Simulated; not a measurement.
# What PBE and r²SCAN cost for CaPb3

The system is a crystal of composition CaPb3. A run at the r²SCAN level (8 atoms, 6×6×6 k mesh) finished in 73 s, on 1 thread of an Arm Neoverse V1.

Cell: 8 atoms, space group P6_3/mmc, edges of 6.965, 6.965 and 5.901 Å, angles of 90°, 90° and 120°, 30.99 Å³ per atom. Single points with forces and stress, computed with an electronic-structure code. Settings: a 6×6×6 k mesh; no spin polarisation. Hardware for each run: 1 thread of an Arm Neoverse V1.

| Method | Basis | Gap (eV) | Pressure (GPa) | Largest force (eV/Å) | Wall time | Notes |
| --- | --- | --- | --- | --- | --- | --- |
| PBE | PAW, 420 eV | none | 0.0 | 0.001 | 3.2 min | also bands on a path, DOS, Bader charges and populations |
| r²SCAN | PAW, 500 eV | none | −1.2 | 0.086 | 73 s |  |

No cost ratio is given, since the runs differ in settings.

The r²SCAN run was launched with `dft run input.yaml --threads 1 --pin off --max-ram 2560MiB --backend cpu --events-out ev --progress --plain --runs-dir out`.

Each time is the wall time of a single run on a host shared with other jobs, which makes it rough. The times of the program are those of a development build of December 2026. Results belong to these settings; their convergence is not shown here.
